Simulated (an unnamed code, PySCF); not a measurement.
# The cost of calculations on C4H4F4O

C4H4F4O (SMILES C=C(OCF)C(F)(F)F) has 13 atoms, and is taken here as neutral and with spin multiplicity 1.

Neighbour distances: C–F 1.34 to 1.35 Å, C–O 1.36 to 1.40 Å, C–C 1.33 to 1.52 Å, C–H 1.07 to 1.10 Å. Single points, computed with the unnamed code. Each run used 4 threads of an Arm Neoverse V1.
- r²SCAN-D4 (def2-SVP, 146 functions; no search from other starts): 1.9 s; energy −628.62729 hartree
- HF (STO-3G, 49 functions): 0.20 s; energy −617.90355 hartree

No ratio is drawn from the two times, since the runs differ in settings.

Neighbour distances: C–F 1.34 to 1.35 Å, C–O 1.36 to 1.40 Å, C–C 1.33 to 1.52 Å, C–H 1.07 to 1.10 Å. NMR calculation with field gradients, computed with PySCF 2.14.0 (with in-house routines). Settings: pcSseg-1 (173 functions); density fitting; PBE0. Result: mean C shielding 66.5 ppm, mean H shielding 26.47 ppm, HOMO–LUMO gap 7.49 eV.

The r²SCAN-D4/def2-SVP run was launched with `dft run input.yaml --threads 4 --pin off --max-ram 7830MiB --events-out events.jsonl --progress --plain --runs-dir runs`.

Each time is the wall time of a single run on a shared host, where other jobs can slow it. The unnamed code was a development build of December 2026, and later builds may differ in speed. Unless noted, its times include a search for a lower state from other starts. Results belong to these settings; their convergence is not shown here.
